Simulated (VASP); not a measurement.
# The cost of calculations on Zr2Cl

The system is a crystal of composition Zr2Cl. A run at the r²SCAN level (6 atoms, 12×12×4 k mesh) finished in 29 min in VASP, with 1 MPI rank on an AMD EPYC (Zen 3).

Cell: 6 atoms, space group P6_3/mmc, edges of 3.306, 3.306 and 13.001 Å, angles of 90°, 90° and 120°, 20.50 Å³ per atom. Single points with forces and stress, run with VASP 6.6.1. Settings: a 12×12×4 k mesh; no spin polarisation.
- PBE (plane waves to 500 eV with PAW (Cl, Zr_sv)): 2.7 min with 1 MPI rank on an Intel Xeon; no gap, pressure 0.1 GPa, largest force 0.023 eV/Å
- r²SCAN (plane waves to 550 eV with PAW (Cl, Zr_sv)): 29 min with 1 MPI rank on an AMD EPYC (Zen 3); no gap, pressure −0.3 GPa, largest force 0.050 eV/Å

No cost ratio is given, since the runs differ in hardware and settings. The time of r²SCAN includes a first step with PBE, which took 6.1 min.

Each step of the r²SCAN run was launched with `mpirun -np 1 vasp_std > vasp.out`.

Each time is the wall time of a single run on a shared host, where other jobs can slow it. The results hold for the settings shown, and need not be converged.
